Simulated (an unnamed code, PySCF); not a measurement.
The cost of calculations on C3H10O2SSi

C3H10O2SSi (SMILES CCO[SiH](O)SC) has 17 atoms, and is taken here as neutral and with spin multiplicity 1. A run at the CCSD(T)/def2-SVP level (156 basis functions) took 44 s in the unnamed code, on 4 threads of an Arm Neoverse V1.

Neighbour distances include: Si–S 2.15 Å, C–S 1.84 Å, Si–O 1.67 Å, C–O 1.43 Å. Single points, computed with the unnamed code. Each run used 4 threads of an Arm Neoverse V1.

Method   Basis                       Energy (hartree)  Correlation energy (hartree)  Wall time  Notes
MP2      def2-TZVPP (379 functions)  −957.17717        −1.30187                      12 s       15 frozen orbitals
CCSD(T)  def2-SVP (156 functions)    −956.43739        −1.13317                      44 s       15 frozen orbitals

No ratio is drawn from the two times, since the runs differ in settings.

Another geometry was used too. Neighbour distances include: Si–S 2.13 Å, Si–O 1.61 to 1.62 Å, C–S 1.82 Å, C–O 1.41 Å. NMR calculation with field gradients and fields on a grid, computed with PySCF 2.14.0 (with in-house routines). Settings: pcSseg-1 (183 functions); density fitting; PBE0. Result: mean C shielding 156.1 ppm, mean H shielding 29.12 ppm, HOMO–LUMO gap 7.15 eV.

Another geometry was used too. Neighbour distances include: Si–S 2.13 Å, C–S 1.82 Å, Si–O 1.61 to 1.62 Å, C–O 1.41 Å. Single point, run with the unnamed code. Settings: def2-SVP (156 functions); no search from other starts. r²SCAN-D4 took 2.3 s on 4 threads of an Arm Neoverse V1. Result: energy −957.95239 hartree.

The CCSD(T)/def2-SVP run was launched with:
    dft run input.yaml --threads 4 --pin off --max-ram 7830MiB --events-out events.jsonl --progress --plain --runs-dir runs

Each time is the wall time of a single run on a shared host, where other jobs can slow it. The times of the unnamed code are those of a development build of December 2026. Unless noted, its times include a search for a lower state from other starts. The results hold for the settings shown, and need not be converged.
